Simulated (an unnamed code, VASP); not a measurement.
# LuTlS2: results and run times by method

The system is a crystal of composition LuTlS2. A relaxation of cell and atoms at the r²SCAN+rVV10 level (8 atoms, 6×6×6 k mesh) took 86 s in the unnamed code, on 4 threads of an Arm Neoverse V1.

Starting cell: 8 atoms, space group I4_1/amd, edges of 7.135 Å, angles of 132.8°, 132.8° and 68.9°, 23.97 Å³ per atom. Relaxation of cell and atoms, computed with the unnamed code. Further output: fields on a grid. Settings: plane waves to 500 eV with PAW; a 6×6×6 k mesh; no spin polarisation. r²SCAN+rVV10 took 86 s on 4 threads of an Arm Neoverse V1. Result: relaxed volume 24.52 Å³/atom, gap 0.68 eV.

Starting cell: 8 atoms, space group I4_1/amd, edges of 7.232 Å, angles of 132.8°, 132.8° and 68.9°, 24.96 Å³ per atom. Relaxation of cell and atoms, run with VASP 6.6.1. Settings: plane waves to 600 eV with PAW (Lu, S, Tl_d); a 6×6×6 k mesh; no spin polarisation; PBEsol. Result: relaxed volume 24.02 Å³/atom, gap 0.35 eV.

The r²SCAN+rVV10 run was launched with `dft run input.yaml --threads 4 --pin off --max-ram 4608MiB --backend cpu --events-out ev --progress --plain --runs-dir out`.

Times are wall-clock times, each measured once on a host shared with other jobs, which makes it rough. The unnamed code was a development build of December 2026, and later builds may differ in speed. Gaps are read on the k mesh, which can miss the band edges. The results hold for the settings shown, and need not be converged.
